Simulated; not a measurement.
# C3H12N2O2Si at 2 levels of theory: results, times and hardware

C3H12N2O2Si has 20 atoms, and is taken here as neutral and with spin multiplicity 1. A geometry optimisation at the B3LYP-D4/STO-3G level (56 basis functions) finished in 9.1 min, on 1 thread of an AMD EPYC (Zen 3). Every run below took under ten minutes.

Neighbour distances at the start include: Si–O 1.68 Å, Si–N 1.82 Å, C–O 1.42 Å, C–N 1.47 Å. Geometry optimisation, computed with an electronic-structure code. Settings: STO-3G (56 functions). B3LYP-D4 took 9.1 min on 1 thread of an AMD EPYC (Zen 3). Result: energy −662.74913 hartree, dipole 1.63 D.

Neighbour distances at the start include: Si–O 1.68 Å, Si–N 1.82 Å, C–O 1.42 Å, C–N 1.47 Å. Geometry optimisation, computed with an electronic-structure code. Settings: 6-31G* (148 functions). HF took 75 s on 4 threads of an Arm Neoverse V1. Result: energy −668.26444 hartree, dipole 0.44 D.

The B3LYP-D4/STO-3G run was launched with `dft run input.yaml --threads 1 --pin off --max-ram 2048MiB --backend cpu --events-out ev --progress --plain --runs-dir out`.

Each time is the wall time of a single run on a shared host, where other jobs can slow it. The program was a development build of December 2026, and later builds may differ in speed. Unless noted, its times include a search for a lower state from other starts. Results belong to these settings; their convergence is not shown here.
